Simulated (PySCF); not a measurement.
# P2H3F3: results and run times by method

P2H3F3 (SMILES FP(F)F.P) has 8 atoms, and is taken here as neutral and with spin multiplicity 1. An NMR calculation at the PBE0/pcSseg-2 level (236 basis functions) needed 45 s in PySCF, on 1 thread of an Arm Neoverse N1. Every run below took under a minute.

Neighbour distances: P–F 1.61 Å, P–H 1.43 Å. No bond of normal length joins PF3 and PH3, which come within 2.99 Å. TDDFT calculation with polarisability, run with PySCF 2.14.0 (with in-house routines). Settings: def2-SVPD (141 functions); density fitting. CAM-B3LYP (6 singlets and 2 triplets) took 26 s on 1 thread of an Arm Neoverse N1. Result: lowest singlet excitation 7.09 eV, HOMO–LUMO gap 9.67 eV.

The geometry is the same as above. NMR calculation with field gradients, computed with PySCF 2.14.0 (with in-house routines). Settings: pcSseg-2 (236 functions); density fitting. PBE0 took 45 s on 1 thread of an Arm Neoverse N1. Result: mean H shielding 29.13 ppm, HOMO–LUMO gap 7.33 eV.

Times are wall-clock times, each measured once on a shared host, where other jobs can slow it. The results hold for the settings shown, and need not be converged.
